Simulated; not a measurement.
# What PBE and r²SCAN cost for BaAl2Te4

The system is a crystal of composition BaAl2Te4. A relaxation of cell and atoms at the r²SCAN level (14 atoms, 4×4×4 k mesh) took 2.4 min, on 4 threads of an Arm Neoverse V2. Every run below took under ten minutes.

Starting cell: 14 atoms, space group P4/nbm, edges of 8.516, 8.516 and 6.713 Å, angles of 90°, 34.77 Å³ per atom. Relaxations of cell and atoms, computed with an electronic-structure code. Settings: a 4×4×4 k mesh; no spin polarisation.
- PBE (plane waves to 420 eV with PAW): 6.1 min on 1 thread of an Intel Xeon at 2.7 GHz; relaxed volume 36.25 Å³/atom, gap 1.55 eV
- r²SCAN (plane waves to 500 eV with PAW (an earlier set)): 2.4 min on 4 threads of an Arm Neoverse V2; relaxed volume 36.05 Å³/atom, gap 2.03 eV

No cost ratio is given, since the runs differ in hardware and settings.

The r²SCAN run was launched with `dft run input.yaml --threads 4 --pin off --max-ram 10240MiB --backend cpu --events-out ev --progress --plain --runs-dir out`.

Times are wall-clock times, each measured once on a shared host, where other jobs can slow it. The program was a development build of December 2026, and later builds may differ in speed. Gaps are read on the k mesh, which can miss the band edges. The results hold for the settings shown, and need not be converged.
